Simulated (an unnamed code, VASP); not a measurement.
# What r²SCAN cost for CaAuH3

The system is a crystal of composition CaAuH3. A relaxation of cell and atoms at the r²SCAN+rVV10 level (5 atoms, 6×6×6 k mesh) took 47 s in the unnamed code, on 2 threads of an Intel Xeon at 2.5 GHz (Skylake/Cascade Lake).

Starting cell: 5 atoms, space group Pm-3m, edges of 3.811 Å, angles of 90°, 11.07 Å³ per atom. Relaxation of cell and atoms, computed with the unnamed code. Further output: fields on a grid. Settings: plane waves to 500 eV with PAW; a 6×6×6 k mesh; no spin polarisation. r²SCAN+rVV10 took 47 s on 2 threads of an Intel Xeon at 2.5 GHz (Skylake/Cascade Lake). Result: relaxed volume 11.16 Å³/atom, no gap.

The cell is the same as at the start above. Single point, run with VASP 6.6.1. Settings: plane waves to 500 eV with PAW (Au, Ca_sv, H); a 6×6×6 k mesh; no spin polarisation; PBEsol with 1 MPI rank on an AMD EPYC (Zen 5). Result: no gap, pressure −0.2 GPa.

The r²SCAN+rVV10 run was launched with `dft run input.yaml --threads 2 --pin off --max-ram 2211MiB --backend cpu --events-out ev --progress --plain --runs-dir out`.

Times are wall-clock times, each measured once on a shared host, where other jobs can slow it. The unnamed code was a development build of December 2026, and later builds may differ in speed. The results hold for the settings shown, and need not be converged.
